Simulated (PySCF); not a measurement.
C3H11OYb at 2 levels of theory: results, times and hardware

C3H11OYb has 16 atoms, and is taken here with a charge of −1 and with spin multiplicity 1. A run at the ωB97X level (142 basis functions) took 27 s in PySCF, on 4 threads of an Intel Xeon at 2.5 GHz (Skylake/Cascade Lake), building on an earlier run.

Neighbour distances include: Yb–O 2.65 Å, Yb–C 2.62 to 2.70 Å, Yb–H 2.70 Å, O–H 0.97 Å. Single points with forces, computed with PySCF 2.14.0. Settings: Yb lcecp-0-SVP with ECP60, C def2-SVP, H def2-SVP, O def2-SVP (142 functions); density fitting; 14 f electrons in the core, outside the multiplicity; started from an earlier run. Hardware for each run: 4 threads of an Intel Xeon at 2.5 GHz (Skylake/Cascade Lake).

Method  Energy (hartree)  HOMO–LUMO gap (eV)  Wall time
revPBE  −228.95495        2.55                23 s
ωB97X   −228.95758        8.28                27 s

No cost ratio is given, because of a start from an earlier run. The highest filled level lies above zero in at least one run, where the extra charge is then held only by the finite basis.

The ωB97X run was launched with:
    OMP_NUM_THREADS=4 python run.py

Each time is the wall time of a single run on a shared host, where other jobs can slow it. The results hold for the settings shown, and need not be converged.
